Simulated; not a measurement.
# TiH2O2I2: results and run times by method

TiH2O2I2 has 7 atoms, and is taken here as neutral and with spin multiplicity 3, which need not be its ground state. A run at the PBE0/def2-SVPD level (166 basis functions) needed 31 s, on 2 threads of an Intel Xeon 6975P-C (Granite Rapids). Every run below took under a minute.

Neighbour distances: Ti–I 2.58 Å, Ti–O 1.74 to 1.75 Å, O–H 0.96 Å. Single point, computed with an electronic-structure code. Settings: def2-SVPD (166 functions); unrestricted; core potential. PBE0 took 31 s on 2 threads of an Intel Xeon 6975P-C (Granite Rapids). Result: energy −1596.11676 hartree.

Another geometry was used too. Neighbour distances: Ti–I 2.59 Å, Ti–O 1.75 to 1.76 Å, O–H 0.97 Å. Single point, computed with an electronic-structure code. Settings: def2-SVP (121 functions); unrestricted; no search from other starts; core potential. r²SCAN-D4 took 5.1 s on 2 threads of an Intel Xeon 6975P-C (Granite Rapids). Result: energy −1596.57295 hartree.

The PBE0/def2-SVPD run was launched with `dft run input.yaml --threads 2 --pin off --max-ram 5220MiB --events-out events.jsonl --progress --plain --runs-dir runs`.

Times are wall-clock times, each measured once on a shared host, where other jobs can slow it. The program was a development build of December 2026, and later builds may differ in speed. Unless noted, its times include a search for a lower state from other starts. The results hold for the settings shown, and need not be converged.
